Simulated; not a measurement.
How long does r²SCAN take for NiIn?

The system is a crystal of composition NiIn. A relaxation of cell and atoms at the r²SCAN level (6 atoms, 12×12×8 k mesh) needed 8.0 min, on 1 thread of an Arm Neoverse V1. Every run below took under ten minutes.

Starting cell: 6 atoms, space group P6/mmm, edges of 5.291, 5.291 and 4.374 Å, angles of 90°, 90° and 120°, 17.68 Å³ per atom. Relaxations of cell and atoms, computed with an electronic-structure code. Settings: no spin polarisation. Each one ran with 1 thread of an Arm Neoverse V1.

Method  Basis        k mesh   Relaxed volume (Å³/atom)  Gap (eV)  Wall time
PBE     PAW, 420 eV  9×9×8    17.66                     none      71 s
r²SCAN  PAW, 500 eV  12×12×8  17.03                     none      8.0 min

No cost ratio is given, since the runs differ in settings.

The r²SCAN run was launched with:
    dft run input.yaml --threads 1 --pin off --max-ram 2560MiB --backend cpu --events-out ev --progress --plain --runs-dir out

Each time is the wall time of a single run on a host shared with other jobs, which makes it rough. The program was a development build of December 2026, and later builds may differ in speed. Results belong to these settings; their convergence is not shown here.
